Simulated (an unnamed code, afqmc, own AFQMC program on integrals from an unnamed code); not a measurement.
Ge2Si3H11: results and run times by method

Ge2Si3H11 has 16 atoms, and is taken here as neutral and with spin multiplicity 2. A run at the CCSD(T)/def2-TZVPP level (376 basis functions) took 39 s in the unnamed code, on one NVIDIA H100 GPU and 1 thread of an AMD EPYC 7R13 (Zen 3).

Neighbour distances: Ge–Si 2.37 to 2.40 Å, Si–Si 2.35 Å, Ge–H 1.54 to 1.55 Å, Si–H 1.50 Å. Single points, run with the unnamed code. Settings: unrestricted. Each one ran with one NVIDIA H100 GPU and 1 thread of an AMD EPYC 7R13 (Zen 3).

Method   Basis                       Energy (hartree)  Correlation energy (hartree)  Wall time  Notes
PBE      def2-TZVP (273 functions)   −5027.98815       –                             11 s
r²SCAN   def2-TZVP (273 functions)   −5028.99168       –                             12 s
B3LYP    def2-TZVP (273 functions)   −5029.25533       –                             8.0 s
PBE0     def2-TZVP (273 functions)   −5028.19558       –                             12 s
ωB97M-V  def2-TZVP (273 functions)   −5028.75338       –                             12 s
B2PLYP   def2-TZVP (273 functions)   −5027.86911       –                             7.5 s      43 frozen orbitals
MP2      def2-QZVPP (718 functions)  −5024.69766       −0.64426                      30 s       43 frozen orbitals
CCSD(T)  def2-TZVPP (376 functions)  −5024.67326       −0.73004                      39 s       43 frozen orbitals

No ratio to PBE/def2-TZVP is drawn for the higher levels, because of different settings or searches for a lower state. A busy host probably lengthened the runs of MP2/def2-QZVPP and CCSD(T)/def2-TZVPP.

The geometry is the same as above. Single point, run with afqmc (an in-house AFQMC program). Settings: def2-SVP (173 functions); unrestricted; 31 correlated electrons; integrals made beforehand. AFQMC/CISD (phaseless, with the CISD trial state; statistical error 0.52 millihartree) result: energy −5023.71326 hartree.

The CCSD(T)/def2-TZVPP run was launched with:
    dft run in.yaml --threads 1 --pin off --events-out ev --progress --plain --max-ram 24576MiB --backend cuda --devices 0, --max-vram 18GiB

Each time is the wall time of a single run on a host shared with other jobs, which makes it rough. Other jobs may have used the GPU too. The unnamed code was a development build of December 2026, and later builds may differ in speed. Unless noted, its times include a search for a lower state from other starts. The results hold for the settings shown, and need not be converged.
